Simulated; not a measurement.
# How long does PBE0 take for CH6InO?

CH6InO (SMILES [CH3][InH2-][OH]) has 9 atoms, and is taken here with a charge of −1 and with spin multiplicity 3, which need not be its ground state. A run at the PBE0/def2-TZVPD level (187 basis functions) needed 35 s, on 2 threads of an Arm Neoverse V1.

Neighbour distances include: In–O 2.13 Å, In–C 2.22 Å, In–H 1.79 Å, O–H 0.96 Å. Single point, run with an electronic-structure code. Settings: def2-TZVPD (187 functions); unrestricted; core potential. PBE0 took 35 s on 2 threads of an Arm Neoverse V1. Result: energy −306.86112 hartree.

Another geometry was used too. Neighbour distances include: In–O 2.04 Å, In–C 2.23 Å, In–H 1.71 to 1.73 Å, O–H 0.96 Å. Single point, computed with an electronic-structure code. Settings: def2-SVPD (123 functions); unrestricted; no search from other starts; core potential. r²SCAN-D4 took 5.4 s on 2 threads of an Arm Neoverse V1. Result: energy −306.85886 hartree.

The PBE0/def2-TZVPD run was launched with `dft run input.yaml --threads 2 --pin off --max-ram 4350MiB --events-out events.jsonl --progress --plain --runs-dir runs`.

Each time is the wall time of a single run on a shared host, where other jobs can slow it. The program was a development build of December 2026, and later builds may differ in speed. Unless noted, its times include a search for a lower state from other starts. The results hold for the settings shown, and need not be converged.
